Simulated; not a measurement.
# The cost of calculations on TaH

TaH has 2 atoms, and is taken here with a charge of +1 and with spin multiplicity 2. A run at the full CI/def2-TZVP level (46 basis functions) needed 2.6 min, on 1 thread of an Arm Neoverse V1. Every run below took under five minutes.

Neighbour distances: Ta–H 1.72 Å. The geometry need not be a minimum. Single points, computed with an electronic-structure code. Settings: core potential.

| Method | Basis | Energy (hartree) | Correlation energy (hartree) | Wall time | Hardware | Notes |
| --- | --- | --- | --- | --- | --- | --- |
| PBE | def2-TZVPP (70 functions) | −57.17962 | – | 31 s | 1 thread, Arm Neoverse V1 | unrestricted |
| B97M-V | def2-TZVPP (70 functions) | −57.15626 | – | 93 s | 1 thread, Arm Neoverse V1 | unrestricted |
| r²SCAN | def2-TZVPP (70 functions) | −57.18788 | – | 86 s | 1 thread, Arm Neoverse V1 | unrestricted |
| HF | def2-TZVPP (70 functions) | −56.61175 | – | 3.5 s | 1 thread, Arm Neoverse V1 | unrestricted |
| B3LYP | def2-TZVPP (70 functions) | −57.18420 | – | 26 s | 1 thread, Arm Neoverse V1 | unrestricted |
| PBE0 | def2-TZVPP (70 functions) | −57.14587 | – | 27 s | 1 thread, Arm Neoverse V1 | unrestricted |
| ωB97M-V | def2-TZVPP (70 functions) | −57.06840 | – | 57 s | 1 thread, Arm Neoverse V1 | unrestricted |
| B2PLYP | def2-TZVPP (70 functions) | −56.97634 | – | 13 s | 1 thread, Arm Neoverse V1 | 4 frozen orbitals; unrestricted |
| B2PLYP | def2-QZVPP (111 functions) | −56.97954 | – | 4.3 s | 1 × NVIDIA H100 + 2 threads, AMD EPYC 7R13 (Zen 3) | 4 frozen orbitals; unrestricted |
| MP2 | def2-TZVP (46 functions) | −56.64306 | −0.06968 | 1.2 s | 1 thread, Arm Neoverse V2 | 4 frozen orbitals; restricted open-shell |
| RPA@PBE | def2-TZVPP (70 functions) | −56.77455 | −0.17704 | 21 s | 1 thread, Arm Neoverse V1 | 4 frozen orbitals; unrestricted |
| CCSD | def2-TZVP (46 functions) | −56.66541 | −0.09203 | 16 s | 1 thread, Arm Neoverse V1 | 4 frozen orbitals; restricted open-shell |
| CCSDT(Q) | def2-SVPD (43 functions) | −56.66030 | −0.09481 | 3.5 min | 1 thread, Arm Neoverse V1 | 4 frozen orbitals; restricted open-shell; no search from other starts; also forces |
| full CI | def2-TZVP (46 functions) | −56.67866 | – | 2.6 min | 1 thread, Arm Neoverse V1 | 4 frozen orbitals; restricted open-shell |

No ratio to PBE/def2-TZVPP is drawn for the higher levels, because of different hardware or settings or searches for a lower state. ⟨S²⟩ of the unrestricted determinant reaches 1.75, against 0.75 for a pure spin state. MP2/def2-TZVP gives 76 % of the correlation energy of CCSD/def2-TZVP.

Another geometry was used too. Neighbour distances: Ta–H 2.33 Å. The geometry need not be a minimum. Single points, run with an electronic-structure code. Settings: def2-TZVP (46 functions); core potential. Hardware for each run: 1 thread of an Arm Neoverse V1.

| Method | Energy (hartree) | Wall time | Notes |
| --- | --- | --- | --- |
| PBE | −57.13318 | 13 s | unrestricted |
| SC-NEVPT2(3,3) | −56.60494 | 2.8 s | frozen core; restricted open-shell |

No ratio is drawn from the two times, since the runs differ in settings. ⟨S²⟩ of the unrestricted determinant reaches 1.73, against 0.75 for a pure spin state.

The full CI/def2-TZVP run was launched with `dft run in.yaml --threads 1 --pin off --events-out ev --progress --plain --max-ram 2393MiB`.

Times are wall-clock times, each measured once on a shared host, where other jobs can slow it. Other jobs may have used the GPU too. The program was a development build of December 2026, and later builds may differ in speed. Unless noted, its times include a search for a lower state from other starts. The results hold for the settings shown, and need not be converged.
